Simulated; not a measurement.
C5H4FNS at 2 levels of theory: results, times and hardware

C5H4FNS (SMILES Fc1cc(S)ccn1) has 12 atoms, and is taken here as neutral and with spin multiplicity 3, which need not be its ground state. A run at the PBE0/def2-SVPD level (202 basis functions) needed 37 s, on 2 threads of an Arm Neoverse V2.

Neighbour distances include: C–S 1.77 Å, C–F 1.33 Å, C–N 1.31 to 1.34 Å, C–C 1.39 to 1.41 Å. Single point, computed with an electronic-structure code. Settings: def2-SVPD (202 functions); unrestricted. PBE0 took 37 s on 2 threads of an Arm Neoverse V2. Result: energy −744.69919 hartree.

Another geometry was used too. Neighbour distances include: C–S 1.76 Å, C–F 1.34 Å, C–N 1.31 to 1.33 Å, C–C 1.38 to 1.40 Å. Single point, computed with an electronic-structure code. Settings: def2-SVP (136 functions); unrestricted; no search from other starts. r²SCAN-D4 took 7.5 s on 2 threads of an Arm Neoverse V2. Result: energy −744.98483 hartree.

The PBE0/def2-SVPD run was launched with:
    dft run input.yaml --threads 2 --pin off --max-ram 5220MiB --events-out events.jsonl --progress --plain --runs-dir runs

Times are wall-clock times, each measured once on a shared host, where other jobs can slow it. The program was a development build of December 2026, and later builds may differ in speed. Unless noted, its times include a search for a lower state from other starts. Results belong to these settings; their convergence is not shown here.
